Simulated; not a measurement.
How long does CCSD(T) take for C2H3BOSe?

C2H3BOSe (SMILES C=C1[Se]B1O) has 8 atoms, and is taken here as neutral and with spin multiplicity 1. A run at the CCSD(T)/def2-TZVPP level (214 basis functions) needed 52 s, on 4 threads of an Intel Xeon Platinum 8581C (Emerald Rapids).

Neighbour distances include: C–Se 1.97 Å, B–Se 1.92 Å, B–O 1.34 Å, C–C 1.32 Å. Single points, computed with an electronic-structure code. Each run used 4 threads of an Intel Xeon Platinum 8581C (Emerald Rapids).

Method     Basis                       Energy (hartree)  Correlation energy (hartree)  HOMO–LUMO gap (eV)  Dipole (D)  Wall time  Notes
PBE-D4     def2-TZVPP (214 functions)  −2579.16698       –                             3.31                2.23        1.4 s      also forces
r²SCAN-D4  def2-TZVPP (214 functions)  −2579.62941       –                             3.65                2.42        2.4 s      also forces
PBE0-D4    def2-TZVPP (214 functions)  −2579.24819       –                             5.11                –           1.6 s
ωB97M-V    def2-TZVPP (214 functions)  −2579.53535       –                             9.13                2.50        5.5 s      also forces
ωB97X-V    def2-TZVPP (214 functions)  −2579.45263       –                             9.33                –           3.6 s
B2PLYP     def2-TZVPP (214 functions)  −2579.21628       –                             –                   –           3.2 s      13 frozen orbitals
MP2        def2-QZVPP (407 functions)  −2578.27688       −1.26689                      –                   –           15 s       13 frozen orbitals
CCSD(T)    def2-TZVPP (214 functions)  −2577.93168       −0.97653                      –                   –           52 s       13 frozen orbitals

On like hardware and at like settings, r²SCAN-D4/def2-TZVPP took about 1.7 times as long as PBE-D4/def2-TZVPP, and ωB97M-V/def2-TZVPP about 3.9 times. No ratio to PBE-D4/def2-TZVPP is drawn for the other higher levels, since the runs differ in settings.

The CCSD(T)/def2-TZVPP run was launched with:
    dft run in.yaml --threads 4 --pin off --events-out ev --progress --plain --max-ram 10444MiB

Each time is the wall time of a single run on a shared host, where other jobs can slow it. The times of the program are those of a development build of December 2026. Unless noted, its times include a search for a lower state from other starts. The results hold for the settings shown, and need not be converged.
